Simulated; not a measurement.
# How long does r²SCAN take for In2H2F4?

In2H2F4 has 8 atoms, and is taken here as neutral and with spin multiplicity 1. A run at the r²SCAN-D4/def2-SVP level (118 basis functions) finished in 2.0 s, on 2 threads of an Intel Xeon Platinum 8375C (Ice Lake).

Neighbour distances: In–In 3.18 Å, In–F 1.96 to 2.44 Å, In–H 1.65 Å, F–H 0.97 Å. Single points, computed with an electronic-structure code. Hardware for each run: 2 threads of an Intel Xeon Platinum 8375C (Ice Lake).

| Method | Basis | Energy (hartree) | HOMO–LUMO gap (eV) | Wall time | Notes |
| --- | --- | --- | --- | --- | --- |
| r²SCAN-D4 | def2-SVP (118 functions) | −780.61714 | 4.30 | 2.0 s | no search from other starts; core potential |
| HF | STO-3G (76 functions) | −11759.03708 | – | 1.5 s |  |

No ratio is drawn from the two times, since the runs differ in settings.

The r²SCAN-D4/def2-SVP run was launched with `dft run input.yaml --threads 2 --pin off --max-ram 5220MiB --events-out events.jsonl --progress --plain --runs-dir runs`.

Times are wall-clock times, each measured once on a shared host, where other jobs can slow it. The times of the program are those of a development build of December 2026. Unless noted, its times include a search for a lower state from other starts. Results belong to these settings; their convergence is not shown here.
